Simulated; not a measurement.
# How long does r²SCAN take for Li4NbO4?

The system is a crystal of composition Li4NbO4. A run at the r²SCAN level (9 atoms, 8×8×8 k mesh) finished in 36 s, on 2 threads of an Intel Xeon 6975P-C (Granite Rapids). Every run below took under a minute.

Cell: 9 atoms, space group I4/m, edges of 3.333, 5.716 and 5.716 Å, angles of 85.1°, 73° and 73°, 11.07 Å³ per atom. Single points with forces, stress, Bader charges and fields on a grid, computed with an electronic-structure code. Settings: plane waves to 500 eV with PAW; an 8×8×8 k mesh; no spin polarisation. Hardware for each run: 2 threads of an Intel Xeon 6975P-C (Granite Rapids).

| Method | Gap (eV) | Pressure (GPa) | Largest force (eV/Å) | Wall time |
| --- | --- | --- | --- | --- |
| PBE | none | −3.0 | 0.536 | 36 s |
| r²SCAN | none | −5.7 | 0.737 | 36 s |

No ratio is drawn from the two times, since the runs differ in settings. The forces show that the atoms are well away from equilibrium.

The r²SCAN run was launched with `dft run input.yaml --threads 2 --pin off --max-ram 4096MiB --backend cpu --events-out ev --progress --plain --runs-dir out`.

Each time is the wall time of a single run on a shared host, where other jobs can slow it. The program was a development build of December 2026, and later builds may differ in speed. The results hold for the settings shown, and need not be converged.
